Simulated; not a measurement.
# Cs3ScO3: results and run times by method

The system is a crystal of composition Cs3ScO3. A run at the r²SCAN level (14 atoms, 3×3×3 k mesh) finished in 65 s, on 1 thread of an Arm Neoverse V1. Every run below took under five minutes.

Cell: 14 atoms, space group C2/m, edges of 7.324, 7.324 and 7.444 Å, angles of 96.8°, 96.8° and 115.6°, 25.07 Å³ per atom. Single points with forces, stress, populations and field gradients, computed with an electronic-structure code. Settings: a 3×3×3 k mesh; no spin polarisation. Each one ran with 1 thread of an Arm Neoverse V1.
- PBE (plane waves to 420 eV with PAW; also fields on a grid): 36 s; gap 2.87 eV, pressure 0.9 GPa, largest force 0.026 eV/Å
- r²SCAN (plane waves to 500 eV with PAW): 65 s; gap 3.33 eV, pressure −0.4 GPa, largest force 0.136 eV/Å

No ratio is drawn from the two times, since the runs differ in settings.

The r²SCAN run was launched with `dft run input.yaml --threads 1 --pin off --max-ram 2560MiB --backend cpu --events-out ev --progress --plain --runs-dir out`.

Times are wall-clock times, each measured once on a host shared with other jobs, which makes it rough. The program was a development build of December 2026, and later builds may differ in speed. Gaps are read on the k mesh, which can miss the band edges. The results hold for the settings shown, and need not be converged.
